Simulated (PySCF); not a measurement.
# C2LaO2 at 4 levels of theory: results, times and hardware

C2LaO2 has 5 atoms, and is taken here with a charge of +3 and with spin multiplicity 1. A run at the PBE0 level (89 basis functions) took 3.1 s in PySCF, on 2 threads of an Arm Neoverse V1, building on an earlier run. Every run below took under ten seconds.

Neighbour distances: La–C 2.77 Å, C–O 1.13 Å. Single points with forces, run with PySCF 2.14.0. Settings: La lcecp-1-SVP with ECP46, C def2-SVP, O def2-SVP (89 functions); density fitting; started from an earlier run. Each one ran with 2 threads of an Arm Neoverse V1.

| Method | Energy (hartree) | HOMO–LUMO gap (eV) | Wall time |
| --- | --- | --- | --- |
| PBE | −256.53958 | 4.89 | 3.3 s |
| TPSS | −256.82053 | 5.25 | 4.7 s |
| PBE0 | −256.50849 | 7.42 | 3.1 s |
| ωB97X | −256.71769 | 12.21 | 4.2 s |

No ratio to PBE is drawn for TPSS, PBE0 or ωB97X, because of a start from an earlier run.

The PBE0 run was launched with `OMP_NUM_THREADS=2 python run.py`.

Each time is the wall time of a single run on a host shared with other jobs, which makes it rough. The results hold for the settings shown, and need not be converged.
